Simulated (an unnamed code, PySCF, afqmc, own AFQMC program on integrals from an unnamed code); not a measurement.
# What PBE cost for Si3H6

Si3H6 has 9 atoms, and is taken here as neutral and with spin multiplicity 1. A run at the AFQMC/CISD/def2-TZVP level (147 basis functions) finished in afqmc, on one NVIDIA H100 GPU and 2 threads of an AMD EPYC 7R13 (Zen 3), building on an earlier run.

Neighbour distances: Si–Si 2.34 Å, Si–H 1.49 Å. Single points, computed with the unnamed code. Settings: no search from other starts; started from an earlier run. Each one ran with 4 threads of an Intel Xeon at 2.5 GHz.

| Method | Basis | Energy (hartree) | Correlation energy (hartree) | HOMO–LUMO gap (eV) | Wall time | Notes |
| --- | --- | --- | --- | --- | --- | --- |
| PBE-D4 | def2-TZVP (147 functions) | −871.61361 | – | 3.95 | 2.5 s | also forces |
| r²SCAN-D4 | def2-TZVP (147 functions) | −871.98225 | – | 4.31 | 3.2 s |  |
| HF | def2-TZVP (147 functions) | −870.26369 | – | 11.37 | 1.5 s |  |
| HSE06-D4 | def2-TZVP (147 functions) | −871.68051 | – | 4.99 | 3.1 s |  |
| PBE0-D4 | def2-TZVP (147 functions) | −871.70140 | – | 5.75 | 3.2 s |  |
| r²SCAN0-D4 | def2-TZVP (147 functions) | −871.97109 | – | 5.95 | 4.0 s |  |
| B2PLYP | def2-TZVP (147 functions) | −871.68006 | – | – | 4.7 s | 15 frozen orbitals |
| MP2 | def2-TZVP (147 functions) | −870.61242 | −0.34871 | – | 3.0 s | 15 frozen orbitals |
| RPA@PBE | def2-TZVP (147 functions) | −870.91564 | −0.70162 | – | 4.3 s | 15 frozen orbitals |
| CCSD(T) | def2-TZVPD (183 functions) | −870.69580 | −0.43167 | – | 24 s | 15 frozen orbitals |

No ratio to PBE-D4/def2-TZVP is drawn for the higher levels, since the runs differ in settings.

Neighbour distances: Si–Si 2.34 Å, Si–H 1.49 Å. Single point, run with afqmc (an in-house AFQMC program). Settings: def2-TZVP (147 functions); 18 correlated electrons; integrals made beforehand. AFQMC/CISD (phaseless, with the CISD trial state; statistical error 0.35 millihartree) on one NVIDIA H100 GPU and 2 threads of an AMD EPYC 7R13 (Zen 3). Result: energy −870.69444 hartree.

Neighbour distances at the start: Si–Si 2.34 Å, Si–H 1.47 Å. Geometry optimisations, run with the unnamed code.

| Method | Basis | Energy (hartree) | Wall time | Hardware |
| --- | --- | --- | --- | --- |
| PBE0 | def2-SVP (84 functions) | −871.39248 | 6.5 s | 1 × NVIDIA H100 + 1 thread, AMD EPYC 7R13 (Zen 3) |
| PBE0-D4 | def2-TZVP (147 functions) | −871.70163 | 12 s | 2 threads, Arm Neoverse V2 |

No cost ratio is given, since the runs differ in hardware and settings.

Another geometry was used too. Neighbour distances: Si–Si 2.33 Å, Si–H 1.48 Å. Single points, run with PySCF 2.14.0. Hardware for each run: 1 thread of an Intel Xeon at 2.5 GHz (Skylake/Cascade Lake).

| Method | Basis | Energy (hartree) | HOMO–LUMO gap (eV) | Notes |
| --- | --- | --- | --- | --- |
| BLYP | 3-21G (51 functions) | −867.35779 | 5.26 | also forces |
| HF | def2-SVP (84 functions) | −869.95916 | 11.53 | also forces |
| PBE0 | def2-SVP (84 functions) | −871.39232 | 5.93 | also forces |
| B2PLYP | def2-TZVP (147 functions) | −871.68044 | – | 15 frozen orbitals |

The AFQMC/CISD/def2-TZVP run was launched with `afqmc ham --method phaseless --trial cisd --walkers 1500 --populations 20 --least-time 60 --time-step 0.005 --steps-per-block 50 --equilibration-blocks 28 --max-blocks 4000 --target-error 0.00026 --factor-cut 1e-05 --seed 1805 --release-times 0.24,0.51,0.99,1.5 --release-step 0.03 --release-every 4 --taylor-order 6`.

Times are wall-clock times, each measured once on a host shared with other jobs, which makes it rough. Other jobs may have used the GPU too. The unnamed code was a development build of December 2026, and later builds may differ in speed. Unless noted, its times include a search for a lower state from other starts. Results belong to these settings; their convergence is not shown here.
